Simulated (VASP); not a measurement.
# RuGe3Si: results and run times by method

The system is a crystal of composition RuGe3Si. A run at the r²SCAN level (5 atoms, 10×10×8 shifted k mesh) took 10 min in VASP, with 1 MPI rank on an Intel Xeon.

Cell: 5 atoms, space group P4mm, edges of 3.921, 3.921 and 6.610 Å, angles of 90°, 20.32 Å³ per atom. Single points with forces, stress and fields on a grid, run with VASP 6.6.1. Settings: no spin polarisation.
- PBE (plane waves to 520 eV with PAW (Ge_d, Ru_pv, Si); 10×10×8 mesh): 5.0 min with 1 MPI rank on an Intel Xeon Platinum 8559C (Emerald Rapids); no gap, pressure 0.1 GPa, largest force 0.035 eV/Å
- r²SCAN (plane waves to 550 eV with PAW (Ge_d, Ru_pv, Si); 10×10×8 shifted mesh): 10 min with 1 MPI rank on an Intel Xeon; no gap, pressure −2.4 GPa, largest force 0.282 eV/Å

No ratio is drawn from the two times, since the runs differ in hardware and settings. The time of r²SCAN includes a first step with PBE, which took 3.0 min.

Each step of the r²SCAN run was launched with `mpirun -np 1 vasp_std > vasp.out`.

Times are wall-clock times, each measured once on a host shared with other jobs, which makes it rough. The results hold for the settings shown, and need not be converged.
